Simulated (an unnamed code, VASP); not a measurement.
The cost of calculations on TlSbS2

The system is a crystal of composition TlSbS2. A run at the HSE06 level (4 atoms, 4×4×3 k mesh) finished in 3.7 min in the unnamed code, on 2 threads of an Arm Neoverse V2.

Cell: 4 atoms, space group P4/mmm, edges of 4.123, 4.123 and 5.827 Å, angles of 90°, 24.76 Å³ per atom. Single points with forces and stress, computed with the unnamed code. Settings: no spin polarisation.

Method  Basis        k mesh  Gap (eV)  Pressure (GPa)  Wall time  Hardware                                                Notes
PBE     PAW, 420 eV  7×7×5   none      0.0             1.5 s      2 threads, Intel Xeon Platinum 8488C (Sapphire Rapids)
r²SCAN  PAW, 500 eV  4×4×3   none      −1.2            10 s       2 threads, Arm Neoverse V2                              also bands on a path and fields on a grid
HSE06   PAW, 420 eV  4×4×3   –         −1.7            3.7 min    2 threads, Arm Neoverse V2                              also bands on a path
PBE0    PAW, 420 eV  4×4×3   0.58      −1.6            31 s       2 threads, Arm Neoverse V2

No ratio to PBE is drawn for r²SCAN, HSE06 or PBE0, since the runs differ in hardware and settings.

The starting cell is the same as above. Relaxations of cell and atoms, run with VASP 6.6.1. Settings: no spin polarisation.

Method     Basis                      k mesh  Relaxed volume (Å³/atom)  Gap (eV)  Hardware                                                Notes
PBE+U      PAW (S, Sb, Tl_d), 500 eV  3×3×2   25.36                     none      1 MPI rank, Intel Xeon Platinum 8559C (Emerald Rapids)  U = 8.9 eV on S
r²SCAN-D4  PAW (S, Sb, Tl_d), 600 eV  4×4×3   23.86                     none      1 MPI rank, Intel Xeon Platinum 8375C (Ice Lake)

The HSE06 run was launched with:
    dft run input.yaml --threads 2 --pin off --max-ram 5632MiB --backend cpu --events-out ev --progress --plain --runs-dir out

Times are wall-clock times, each measured once on a host shared with other jobs, which makes it rough. The unnamed code was a development build of December 2026, and later builds may differ in speed. Gaps are read on the k mesh, which can miss the band edges. The 3×3×2 mesh is coarse, and a denser one would cost more. The results hold for the settings shown, and need not be converged.
